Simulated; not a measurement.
# LiAlSi2H3: results and run times by method

LiAlSi2H3 has 7 atoms, and is taken here with a charge of −1 and with spin multiplicity 3, which need not be its ground state. A run at the r²SCAN-D4/def2-SVPD level (108 basis functions) finished in 7.2 s, on 2 threads of an Arm Neoverse V1.

Neighbour distances: Al–Si 2.33 to 2.34 Å. No bond of normal length joins its 5 pieces, which come within 2.24 Å. Single points, computed with an electronic-structure code. Settings: unrestricted. Each one ran with 2 threads of an Arm Neoverse V1.

| Method | Basis | Energy (hartree) | Wall time | Notes |
| --- | --- | --- | --- | --- |
| r²SCAN-D4 | def2-SVPD (108 functions) | −830.18511 | 7.2 s | no search from other starts |
| HF | STO-3G (35 functions) | −818.73423 | 1.9 s |  |

No ratio is drawn from the two times, since the runs differ in settings. ⟨S²⟩ of the unrestricted determinant reaches 2.67, against 2.00 for a pure spin state.

The r²SCAN-D4/def2-SVPD run was launched with `dft run input.yaml --threads 2 --pin off --max-ram 4350MiB --events-out events.jsonl --progress --plain --runs-dir runs`.

Each time is the wall time of a single run on a shared host, where other jobs can slow it. The times of the program are those of a development build of December 2026. Unless noted, its times include a search for a lower state from other starts. The results hold for the settings shown, and need not be converged.
